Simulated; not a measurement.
# What PBE and CCSD(T) cost for C2H3LiO

C2H3LiO has 7 atoms, and is taken here as neutral and with spin multiplicity 1. A run at the CCSD(T)/def2-TZVPP level (154 basis functions) took 20 s, on 2 threads of an Arm Neoverse V2. Every run below took under a minute.

Neighbour distances: C–O 1.13 Å, Li–O 2.09 Å, Li–C 1.97 Å, C–H 1.10 Å. Single points, run with an electronic-structure code. Settings: def2-TZVPP (154 functions). Each run used 2 threads of an Arm Neoverse V2.

| Method | Energy (hartree) | Correlation energy (hartree) | HOMO–LUMO gap (eV) | Wall time | Notes |
| --- | --- | --- | --- | --- | --- |
| PBE-D4 | −160.56843 | – | – | 1.9 s |  |
| r²SCAN-D4 | −160.68221 | – | – | 3.4 s |  |
| B3LYP-D4 | −160.79876 | – | – | 1.6 s |  |
| PBE0-D4 | −160.57718 | – | 2.53 | 1.5 s |  |
| ωB97M-V | −160.71918 | – | – | 6.0 s |  |
| CCSD(T) | −160.46926 | −0.63766 | – | 20 s | 3 frozen orbitals |

At the same numerical settings on the same kind of machine, r²SCAN-D4 took about 1.8 times as long as PBE-D4, ωB97M-V about 3.1 times and CCSD(T) about 10 times.

The CCSD(T) run was launched with `dft run in.yaml --threads 2 --pin off --events-out ev --progress --plain --max-ram 4352MiB`.

Each time is the wall time of a single run on a shared host, where other jobs can slow it. The program was a development build of December 2026, and later builds may differ in speed. Unless noted, its times include a search for a lower state from other starts. Results belong to these settings; their convergence is not shown here.
